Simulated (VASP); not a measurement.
# The cost of calculations on PTe

The system is a periodic cell of composition PTe. A run at the r²SCAN level (2 atoms, 5×5×6 k mesh) needed 2.9 min in VASP, with 1 MPI rank on an AMD EPYC (Zen 5). Every run below took under five minutes.

Cell: 2 atoms, edges of 4.373 Å, angles of 118.1°, 118.1° and 93.3°, 30.36 Å³ per atom. Single points with forces, stress and fields on a grid, computed with VASP 6.6.1. Settings: a 5×5×6 k mesh; no spin polarisation. Hardware for each run: 1 MPI rank on an AMD EPYC (Zen 5).

| Method | Basis | Gap (eV) | Pressure (GPa) | Largest force (eV/Å) | Wall time |
| --- | --- | --- | --- | --- | --- |
| LDA | PAW (P, Te), 500 eV | none | 0.8 | 0.077 | 24 s |
| r²SCAN | PAW (P, Te), 550 eV | none | 3.3 | 0.194 | 2.9 min |

No ratio is drawn from the two times, since the runs differ in settings. The time of r²SCAN includes a first step with PBE, which took 32 s.

Each step of the r²SCAN run was launched with `mpirun -np 1 vasp_std > vasp.out`.

Times are wall-clock times, each measured once on a shared host, where other jobs can slow it. Results belong to these settings; their convergence is not shown here.
